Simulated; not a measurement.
# What PBE0 and CCSD(T) cost for CHGaPZn

CHGaPZn (SMILES [CH]1[P]2[Zn][Ga]12) has 5 atoms, and is taken here as neutral and with spin multiplicity 2. A run at the CCSD(T)/def2-SVP level (100 basis functions) finished in 51 s, on 2 threads of an Intel Xeon Platinum 8259CL (Cascade Lake).

Neighbour distances include: Zn–Ga 2.64 Å, Ga–P 2.74 Å, Zn–P 2.64 Å, Ga–C 2.01 Å. Single points, run with an electronic-structure code. Settings: unrestricted. Each run used 2 threads of an Intel Xeon Platinum 8259CL (Cascade Lake).

| Method | Basis | Energy (hartree) | Correlation energy (hartree) | Dipole (D) | Wall time | Notes |
| --- | --- | --- | --- | --- | --- | --- |
| PBE0 | def2-TZVPD (194 functions) | −4083.60762 | – | 0.98 | 20 s | also forces |
| MP2 | def2-TZVPP (199 functions) | −4081.52447 | −1.31357 | – | 47 s | 20 frozen orbitals |
| CCSD(T) | def2-SVP (100 functions) | −4080.37375 | −0.81904 | – | 51 s | 20 frozen orbitals |

No ratio to PBE0/def2-TZVPD is drawn for MP2/def2-TZVPP or CCSD(T)/def2-SVP, since the runs differ in settings. ⟨S²⟩ of the unrestricted determinant reaches 1.16, against 0.75 for a pure spin state.

The CCSD(T)/def2-SVP run was launched with `dft run input.yaml --threads 2 --pin off --max-ram 4350MiB --events-out events.jsonl --progress --plain --runs-dir runs`.

Times are wall-clock times, each measured once on a shared host, where other jobs can slow it. The program was a development build of December 2026, and later builds may differ in speed. Unless noted, its times include a search for a lower state from other starts. Results belong to these settings; their convergence is not shown here.
